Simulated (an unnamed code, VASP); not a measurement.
# Timings for BaRhO3: PBE and r²SCAN

The system is a crystal of composition BaRhO3. A relaxation of cell and atoms at the r²SCAN level (20 atoms, 7×7×4 k mesh) needed 80 s in the unnamed code, on 6 threads of an Intel Xeon Platinum 8259CL (Cascade Lake).

Starting cell: 20 atoms, space group P6_3/mmc, edges of 5.744, 5.744 and 9.642 Å, angles of 90°, 90° and 120°, 13.78 Å³ per atom. Relaxation of cell and atoms, computed with the unnamed code. Settings: plane waves to 500 eV with PAW (an earlier set); a 7×7×4 k mesh; no spin polarisation. r²SCAN took 80 s on 6 threads of an Intel Xeon Platinum 8259CL (Cascade Lake). Result: relaxed volume 13.77 Å³/atom, no gap.

Another cell: 10 atoms, space group P6_3/mmc, edges of 4.446, 4.446 and 9.432 Å, angles of 90°, 90° and 120°, 16.14 Å³ per atom. Single point with forces, stress and populations, run with VASP 6.6.1. Settings: plane waves to 600 eV with PAW (Ba_sv, O, Rh_pv); a 6×6×2 k mesh; spin-polarised; PBE. Result: no gap, pressure 1.0 GPa, largest force 0.093 eV/Å, net moment 1.22 μB.

The r²SCAN run was launched with `dft run input.yaml --threads 6 --pin off --max-ram 14336MiB --backend cpu --events-out ev --progress --plain --runs-dir out`.

Each time is the wall time of a single run on a host shared with other jobs, which makes it rough. The unnamed code was a development build of December 2026, and later builds may differ in speed. Results belong to these settings; their convergence is not shown here.
